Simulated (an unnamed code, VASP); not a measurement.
The cost of calculations on KBr

The system is a crystal of composition KBr. A run at the G₀W₀@PBE level (2 atoms, 4×4×4 k mesh) finished in 40 s in the unnamed code, on 2 threads of an Intel Xeon Platinum 8259CL (Cascade Lake).

Cell: 2 atoms, space group Pm-3m, edges of 3.976 Å, angles of 90°, 31.42 Å³ per atom. Single points, computed with the unnamed code. Settings: a 4×4×4 k mesh; no spin polarisation.

Method      Basis                               Gap (eV)  Pressure (GPa)  Correlation energy (eV/atom)  Wall time  Hardware                                              Notes
PBE         PAW, 420 eV                         4.02      0.9             –                             0.50 s     4 threads, Arm Neoverse N1                            also forces and stress
r²SCAN      PAW, 500 eV                         4.76      0.0             –                             0.84 s     4 threads, Arm Neoverse V1                            also forces and stress
HSE06       PAW, 420 eV                         5.19      0.5             –                             5.7 s      4 threads, Arm Neoverse V1                            also forces, stress and fields on a grid
PBE0        PAW, 420 eV                         5.90      0.5             –                             14 s       2 threads, Arm Neoverse V2                            also forces, stress and bands on a path
RPA@PBE     norm-conserving potentials, 850 eV  –         –               −11.805                       44 s       1 × NVIDIA H100 + 2 threads, AMD EPYC 7R13 (Zen 3)    response to 171 eV, extrapolated
G₀W₀@HSE06  PAW, 420 eV                         6.93      –               –                             2.1 min    2 threads, Intel Xeon Platinum 8259CL (Cascade Lake)  236 empty bands; screening to 140 eV; contour deformation
G₀W₀@LDA    PAW, 420 eV                         6.17      –               –                             42 s       2 threads, Intel Xeon Platinum 8259CL (Cascade Lake)  236 empty bands; screening to 140 eV; contour deformation
G₀W₀@PBE    PAW, 420 eV                         6.37      –               –                             40 s       2 threads, Intel Xeon Platinum 8259CL (Cascade Lake)  236 empty bands; screening to 140 eV; contour deformation

No ratio to PBE is drawn for the higher levels, since the runs differ in hardware and settings. The gap is 1.17 eV wider with HSE06 than with PBE. The 6.93 eV of G₀W₀@HSE06 is a quasiparticle gap; its starting point has 5.19 eV.

Another cell: 2 atoms, space group Pm-3m, edges of 4.043 Å, angles of 90°, 33.06 Å³ per atom. Single points, computed with VASP 6.6.1. Settings: a 4×4×4 k mesh; no spin polarisation.

Method           Basis                         Gap (eV)  Pressure (GPa)  Notes
PBE              PAW (Br, K_sv), 520 eV        3.86      0.0
r²SCAN           PAW (Br, K_sv), 520 eV        4.59      −0.8            also fields on a grid
r²SCAN50-D3(BJ)  PAW (Br, K_sv), 520 eV        7.73      −2.0
QSGW₀@PBE        PAW (Br_GW, K_sv_GW), 300 eV  6.69      –               228 bands; screening to 130 eV; 4 iterations; PRECFOCK = Fast
evGW₀@PBE        PAW (Br_GW, K_sv_GW), 300 eV  6.62      –               784 bands; screening to 200 eV; 4 iterations; low-scaling algorithm; PRECFOCK = Low

The gap is 3.87 eV wider with r²SCAN50-D3(BJ) than with PBE. The 6.69 eV of QSGW₀@PBE is a quasiparticle gap; its starting point has 3.85 eV.

Starting cell: 2 atoms, space group Pm-3m, edges of 3.976 Å, angles of 90°, 31.42 Å³ per atom. Relaxation of cell and atoms, run with VASP 6.6.1. Settings: plane waves to 600 eV with PAW (Br, K_sv); a 4×4×4 k mesh; no spin polarisation; HSE06. Result: relaxed volume 32.38 Å³/atom, gap 5.09 eV.

Starting cell: 2 atoms, space group Pm-3m, edges of 4.039 Å, angles of 90°, 32.95 Å³ per atom. Relaxations of cell and atoms, run with VASP 6.6.1. Settings: plane waves to 600 eV with PAW (Br, K_sv); a 6×6×6 k mesh; no spin polarisation. Hardware for each run: 1 MPI rank on an Intel Xeon Platinum 8488C (Sapphire Rapids).

Method  Relaxed volume (Å³/atom)  Gap (eV)
PBEsol  30.53                     3.95
r²SCAN  31.44                     4.77

The cell relaxes to 31.44 Å³ per atom with r²SCAN, against 30.53 with PBEsol.

The G₀W₀@PBE run was launched with:
    dft run input.yaml --threads 2 --pin off --max-ram 3686MiB --backend cpu --events-out ev --progress --plain --runs-dir out

Each time is the wall time of a single run on a host shared with other jobs, which makes it rough. Other jobs may have used the GPU too. The unnamed code was a development build of December 2026, and later builds may differ in speed. Gaps are read on the k mesh, which can miss the band edges. The results hold for the settings shown, and need not be converged.
